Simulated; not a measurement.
# What r²SCAN and HSE06 cost for TiGa26P27

The system is a supercell of composition TiGa26P27. A run at the HSE06 level (54 atoms, 1×1×1 shifted k mesh) needed 54 s, on one NVIDIA H100 GPU and 4 threads of an AMD EPYC 7R13 (Zen 3), building on an earlier run. Every run below took under a minute.

Cell: 54 atoms, edges of 11.565 Å, angles of 60°, 20.25 Å³ per atom. Single points with forces, computed with an electronic-structure code. Settings: spin-polarised; total moment held. Each run used one NVIDIA H100 GPU and 4 threads of an AMD EPYC 7R13 (Zen 3).

| Method | Basis | k mesh | Gap (eV) | Largest force (eV/Å) | Net moment (μB) | Wall time | Notes |
| --- | --- | --- | --- | --- | --- | --- | --- |
| r²SCAN | PAW (an earlier set), 500 eV | 2×2×2 shifted | 0.30 | 0.286 | 1.00 | 16 s |  |
| HSE06 | PAW (an earlier set), 420 eV | 1×1×1 shifted | – | 0.374 | – | 54 s | started from an earlier run; also populations, field gradients and analysis of states |

No ratio is drawn from the two times, since the runs differ in settings. At one k point in this cell, the results of HSE06 may be off.

Each time is the wall time of a single run on a host shared with other jobs, which makes it rough. Other jobs may have used the GPU too. The times of the program are those of a development build of December 2026. With spin, its times can include a search for a lower state. Gaps lie between the cell's highest filled and lowest empty level on the k mesh. Some runs may not have reached the lowest state. The results hold for the settings shown, and need not be converged.
